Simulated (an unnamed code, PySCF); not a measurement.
# C4H12GeO: results and run times by method

C4H12GeO (SMILES CCC(C)[O][GeH3]) has 18 atoms, and is taken here as neutral and with spin multiplicity 1.

Neighbour distances include: Ge–O 1.74 Å, C–O 1.42 Å, C–C 1.52 to 1.53 Å, Ge–H 1.49 to 1.51 Å. Single points, run with the unnamed code. Hardware for each run: 4 threads of an Intel Xeon 6975P-C (Granite Rapids).

| Method | Basis | Energy (hartree) | Wall time | Notes |
| --- | --- | --- | --- | --- |
| r²SCAN-D4 | def2-SVP (162 functions) | −2311.29679 | 1.2 s | no search from other starts |
| HF | STO-3G (55 functions) | −2282.24725 | 0.20 s |  |

No ratio is drawn from the two times, since the runs differ in settings.

Neighbour distances include: Ge–O 1.74 Å, C–O 1.42 Å, C–C 1.52 to 1.53 Å, Ge–H 1.49 to 1.51 Å. TDDFT calculation with polarisability, run with PySCF 2.14.0 (with in-house routines). Settings: def2-SVPD (237 functions); density fitting; PBE0 (6 singlets and 2 triplets). Result: lowest singlet excitation 6.48 eV, HOMO–LUMO gap 7.86 eV.

The r²SCAN-D4/def2-SVP run was launched with `dft run input.yaml --threads 4 --pin off --max-ram 7830MiB --events-out events.jsonl --progress --plain --runs-dir runs`.

Times are wall-clock times, each measured once on a shared host, where other jobs can slow it. The unnamed code was a development build of December 2026, and later builds may differ in speed. Unless noted, its times include a search for a lower state from other starts. Results belong to these settings; their convergence is not shown here.
